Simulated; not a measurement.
# Timings for Pd2O: PBE, RPA@PBE and more

Pd2O has 3 atoms, and is taken here with a charge of +1 and with spin multiplicity 2. A run at the RPA@PBE/def2-TZVP level (111 basis functions) took 3.9 s, on 4 threads of an Arm Neoverse V2, building on an earlier run.

Neighbour distances: Pd–O 1.85 Å. Single points, run with an electronic-structure code. Settings: def2-TZVP (111 functions); unrestricted; no search from other starts; core potential; started from an earlier run. Hardware for each run: 4 threads of an Arm Neoverse V2.

| Method | Energy (hartree) | Correlation energy (hartree) | Wall time | Notes |
| --- | --- | --- | --- | --- |
| LDA | −329.75419 | – | 2.0 s |  |
| PBE-D4 | −330.71414 | – | 4.2 s |  |
| r²SCAN-D4 | −330.78673 | – | 10 s | also forces |
| B3LYP-D4 | −330.81630 | – | 11 s |  |
| CAM-B3LYP-D4 | −330.61659 | – | 13 s |  |
| ωB97M-V | −330.54413 | – | 59 s |  |
| MP2 | −329.78792 | −1.05098 | 6.0 s | 1 frozen orbital |
| RPA@PBE | −330.19307 | −1.68167 | 3.9 s | 1 frozen orbital |

No ratio to PBE-D4 is drawn for the higher levels, because of different settings or a start from an earlier run. ⟨S²⟩ of the unrestricted determinant reaches 1.77, against 0.75 for a pure spin state.

The RPA@PBE run was launched with `dft run in.yaml --threads 4 --pin off --events-out ev --progress --plain --max-ram 3916MiB`.

Times are wall-clock times, each measured once on a host shared with other jobs, which makes it rough. The program was a development build of December 2026, and later builds may differ in speed. The results hold for the settings shown, and need not be converged.
